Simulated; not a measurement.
# How long does r²SCAN take for InGaN2?

The system is a periodic cell of composition InGaN2. A relaxation of cell and atoms at the r²SCAN level (16 atoms, 4×4×4 k mesh) finished in 69 s, on 8 threads of an Intel Xeon Platinum 8488C (Sapphire Rapids). Every run below took under five minutes.

Starting cell: 16 atoms, space group P1, edges of 5.832, 6.401 and 6.734 Å, angles of 105.2°, 90° and 117.1°, 13.36 Å³ per atom. Relaxations of cell and atoms, run with an electronic-structure code. Settings: a 4×4×4 k mesh; no spin polarisation.
- LDA (plane waves to 420 eV with PAW (an earlier set)): 62 s on 8 threads of an Intel Xeon Platinum 8259CL (Cascade Lake); relaxed volume 12.90 Å³/atom, gap 0.76 eV
- PBE (plane waves to 420 eV with PAW (an earlier set)): 64 s on 8 threads of an Intel Xeon Platinum 8259CL (Cascade Lake); relaxed volume 13.74 Å³/atom, gap 0.49 eV
- r²SCAN (plane waves to 500 eV with PAW (an earlier set)): 69 s on 8 threads of an Intel Xeon Platinum 8488C (Sapphire Rapids); relaxed volume 13.32 Å³/atom, gap 0.95 eV

No ratio to PBE is drawn for r²SCAN, since the runs differ in hardware and settings.

The r²SCAN run was launched with `dft run input.yaml --threads 8 --pin off --max-ram 22528MiB --backend cpu --events-out ev --progress --plain --runs-dir out`.

Times are wall-clock times, each measured once on a shared host, where other jobs can slow it. The times of the program are those of a development build of December 2026. Gaps are read on the k mesh, which can miss the band edges. Results belong to these settings; their convergence is not shown here.
